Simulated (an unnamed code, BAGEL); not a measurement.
# What HF and PBE0 cost for SiNH3OCl

SiNH3OCl (SMILES N[Si](O)Cl) has 7 atoms, and is taken here as neutral and with spin multiplicity 4, which need not be its ground state. A run at the PBE0/def2-TZVPD level (193 basis functions) needed 19 s in the unnamed code, on 1 thread of an Arm Neoverse V2. Every run below took under a minute.

Neighbour distances include: Si–Cl 2.11 Å, Si–O 1.66 Å, Si–N 1.74 Å, O–H 0.97 Å. Single point, run with the unnamed code. Settings: def2-TZVPD (193 functions); unrestricted. PBE0 took 19 s on 1 thread of an Arm Neoverse V2. Result: energy −880.98715 hartree.

Another geometry was used too. Neighbour distances include: Si–Cl 2.07 Å, Si–O 1.64 Å, Si–N 1.70 Å, O–H 0.96 Å. Single point, computed with BAGEL 1.2.2. Settings: cc-pVDZ (79 functions); unrestricted; density fitting with qzvpp-jkfit. HF took 6.3 s on 1 thread of an Arm Neoverse V2. Result: energy −879.33479 hartree, dipole 2.72 D.

The PBE0/def2-TZVPD run was launched with `dft run input.yaml --threads 1 --pin off --max-ram 2610MiB --events-out events.jsonl --progress --plain --runs-dir runs`.

Times are wall-clock times, each measured once on a host shared with other jobs, which makes it rough. The times of the unnamed code are those of a development build of December 2026. Unless noted, its times include a search for a lower state from other starts. Results belong to these settings; their convergence is not shown here.
